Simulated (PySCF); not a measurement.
The cost of calculations on C3HN2

C3HN2 has 6 atoms, and is taken here with a charge of +1 and with spin multiplicity 3, which need not be its ground state. A run at the PBE0-D3(BJ)/def2-TZVP level (161 basis functions) needed 5.9 s in PySCF, on 1 thread of an AMD EPYC 7B13 (Zen 3). Every run below took under ten seconds.

Neighbour distances: C–N 1.17 to 1.20 Å, C–C 1.31 to 1.32 Å, N–H 1.02 Å. Single points, computed with PySCF 2.14.0 (with in-house routines). Settings: def2-TZVP (161 functions); unrestricted; density fitting. Each run used 1 thread of an AMD EPYC 7B13 (Zen 3).

Method        Energy (hartree)  Wall time
BP86-D3(BJ)   −224.05093        9.5 s
B97-2         −223.95582        5.8 s
PBE0-D3(BJ)   −223.77545        5.9 s
ωB97X-D3(BJ)  −224.09435        7.0 s

At the same numerical settings on the same kind of machine, PBE0-D3(BJ) took about 0.62 times as long as BP86-D3(BJ). A ratio under one can come from fewer iterations or a quieter host.

Times are wall-clock times, each measured once on a shared host, where other jobs can slow it. The results hold for the settings shown, and need not be converged.
